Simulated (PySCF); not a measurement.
What LDA and PBE0 cost for C5H5S3

C5H5S3 (SMILES CC(=S)[c+]1sccs1) has 13 atoms, and is taken here with a charge of +1 and with spin multiplicity 1. A TDDFT calculation at the PBE0/def2-SVPD level (221 basis functions) finished in 68 s in PySCF, on 1 thread of an Arm Neoverse N1.

Neighbour distances: C–S 1.64 to 1.71 Å, C–C 1.35 to 1.48 Å, C–H 1.08 to 1.09 Å. TDDFT calculations with polarisability, run with PySCF 2.14.0 (with in-house routines). Settings: density fitting. Hardware for each run: 1 thread of an Arm Neoverse N1.

Method   Basis                      Lowest singlet excitation (eV)  HOMO–LUMO gap (eV)  Wall time  Notes
LDA      6-31++G** (186 functions)  0.93                            0.75                47 s       1 singlet
PBE0     def2-SVPD (221 functions)  1.19                            2.63                68 s       6 singlets and 2 triplets; also fields on a grid
ωB97X-D  STO-3G (57 functions)      0.76                            5.87                12 s       6 singlets and 5 triplets

No ratio to LDA/6-31++G** is drawn for PBE0/def2-SVPD or ωB97X-D/STO-3G, since the runs differ in settings.

Times are wall-clock times, each measured once on a shared host, where other jobs can slow it. The results hold for the settings shown, and need not be converged.
